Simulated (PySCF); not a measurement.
# C5H13NSi: results and run times by method

C5H13NSi (SMILES CC1CCCN1[SiH3]) has 20 atoms, and is taken here as neutral and with spin multiplicity 1. A TDDFT calculation at the PBE0/def2-SVPD level (248 basis functions) took 44 s in PySCF, on 1 thread of an Arm Neoverse V1. Every run below took under a minute.

Neighbour distances include: Si–N 1.71 Å, C–N 1.44 to 1.45 Å, C–C 1.53 to 1.54 Å, Si–H 1.46 to 1.48 Å. TDDFT calculations with polarisability, computed with PySCF 2.14.0 (with in-house routines). Settings: def2-SVPD (248 functions); density fitting. Each run used 1 thread of an Arm Neoverse V1.
- B97-2 (3 singlets): 35 s; lowest singlet excitation 5.42 eV, HOMO–LUMO gap 6.45 eV
- PBE0 (6 singlets and 2 triplets): 44 s; lowest singlet excitation 5.42 eV, HOMO–LUMO gap 6.65 eV

No ratio is drawn from the two times, since the runs differ in settings.

Times are wall-clock times, each measured once on a shared host, where other jobs can slow it. The results hold for the settings shown, and need not be converged.
